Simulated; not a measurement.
# Timings for InSnSi2H3: HF and r²SCAN

InSnSi2H3 has 7 atoms, and is taken here with a charge of +1 and with spin multiplicity 2. A run at the r²SCAN-D4/def2-SVP level (103 basis functions) took 6.0 s, on 2 threads of an Intel Xeon Platinum 8259CL (Cascade Lake).

Neighbour distances: Sn–Si 2.57 Å, In–Si 3.13 Å, Si–Si 2.36 Å, Si–H 1.50 Å. No bond of normal length joins InSnSi2H2 and H, which come within 2.15 Å. Single points, run with an electronic-structure code. Settings: unrestricted. Each run used 2 threads of an Intel Xeon Platinum 8259CL (Cascade Lake).
- r²SCAN-D4 (def2-SVP, 103 functions; no search from other starts; core potential): 6.0 s; energy −984.82875 hartree
- HF (STO-3G, 75 functions): 15 s; energy −12218.83802 hartree

No cost ratio is given, since the runs differ in settings. ⟨S²⟩ of the unrestricted determinant reaches 1.01, against 0.75 for a pure spin state.

The r²SCAN-D4/def2-SVP run was launched with `dft run input.yaml --threads 2 --pin off --max-ram 4350MiB --events-out events.jsonl --progress --plain --runs-dir runs`.

Each time is the wall time of a single run on a shared host, where other jobs can slow it. The times of the program are those of a development build of December 2026. Unless noted, its times include a search for a lower state from other starts. Results belong to these settings; their convergence is not shown here.
